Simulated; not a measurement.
How long does CCSD(T) take for CH3ClNa?

CH3ClNa has 6 atoms, and is taken here with a charge of +1 and with spin multiplicity 1. A run at the CCSD(T)/def2-TZVPPD level (174 basis functions) took 36 s, on 2 threads of an Arm Neoverse V2. Every run below took under a minute.

Neighbour distances: Na–Cl 2.66 Å, C–Cl 1.80 Å, C–H 1.09 Å. Single points, run with an electronic-structure code. Each run used 2 threads of an Arm Neoverse V2.

Method     Basis                        Energy (hartree)  Correlation energy (hartree)  HOMO–LUMO gap (eV)  Wall time  Notes
PBE-D4     def2-TZVPPD (174 functions)  −661.88529        –                             –                   2.0 s
revPBE-D4  def2-TZVPPD (174 functions)  −662.12009        –                             –                   2.3 s
B97M-V     def2-TZVPPD (174 functions)  −662.08919        –                             –                   11 s
r²SCAN-D4  def2-TZVPPD (174 functions)  −662.16274        –                             –                   4.2 s
HF         STO-3G (26 functions)        −653.53945        –                             –                   0.10 s
B3LYP-D4   def2-TZVPPD (174 functions)  −662.28294        –                             –                   3.3 s
PBE0-D4    def2-TZVPPD (174 functions)  −661.94651        –                             7.62                2.7 s
ωB97M-V    def2-TZVPPD (174 functions)  −662.18190        –                             –                   11 s
B2PLYP     def2-TZVPPD (174 functions)  −662.01079        –                             –                   4.8 s      7 frozen orbitals
MP2        def2-QZVPPD (299 functions)  −661.44639        −0.58879                      –                   10 s       7 frozen orbitals
CCSD(T)    def2-TZVPPD (174 functions)  −661.42488        −0.58842                      –                   36 s       7 frozen orbitals

On like hardware and at like settings, ωB97M-V/def2-TZVPPD took about 5.4 times as long as PBE-D4/def2-TZVPPD, B2PLYP/def2-TZVPPD about 2.3 times and CCSD(T)/def2-TZVPPD about 18 times. No ratio to PBE-D4/def2-TZVPPD is drawn for MP2/def2-QZVPPD, since the runs differ in settings.

The CCSD(T)/def2-TZVPPD run was launched with:
    dft run in.yaml --threads 2 --pin off --events-out ev --progress --plain --max-ram 5222MiB

Each time is the wall time of a single run on a shared host, where other jobs can slow it. The program was a development build of December 2026, and later builds may differ in speed. Unless noted, its times include a search for a lower state from other starts. The results hold for the settings shown, and need not be converged.
